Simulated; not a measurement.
# Timings for Hf31TaO64: PBE, HSE06 and more

The system is a supercell of composition Hf31TaO64 with a charge of +1 per cell. A run at the HSE06 level (96 atoms, 1×1×1 k mesh) took 21 s, on one NVIDIA H100 GPU and 4 threads of an AMD EPYC 7R13 (Zen 3), building on an earlier run. Every run below took under a minute.

Cell: 96 atoms, edges of 10.589, 11.438 and 10.203 Å, angles of 90°, 90° and 62.4°, 11.41 Å³ per atom. Single points with forces, computed with an electronic-structure code. Settings: a 1×1×1 k mesh; no spin polarisation. Hardware for each run: one NVIDIA H100 GPU and 4 threads of an AMD EPYC 7R13 (Zen 3).
- PBE (plane waves to 420 eV with PAW (an earlier set); started from an earlier run): 3.0 s; gap 3.79 eV, largest force 0.013 eV/Å
- r²SCAN (plane waves to 500 eV with PAW (an earlier set)): 3.9 s; gap 4.22 eV, largest force 0.158 eV/Å
- HSE06 (plane waves to 420 eV with PAW (an earlier set); started from an earlier run; also populations and analysis of states): 21 s; gap 5.36 eV, largest force 0.294 eV/Å

No ratio to PBE is drawn for r²SCAN or HSE06, since the runs differ in settings. From PBE to HSE06 the gap goes from 3.79 to 5.36 eV.

Times are wall-clock times, each measured once on a host shared with other jobs, which makes it rough. Other jobs may have used the GPU too. The program was a development build of December 2026, and later builds may differ in speed. Gaps lie between the cell's highest filled and lowest empty level on the k mesh. Results belong to these settings; their convergence is not shown here.
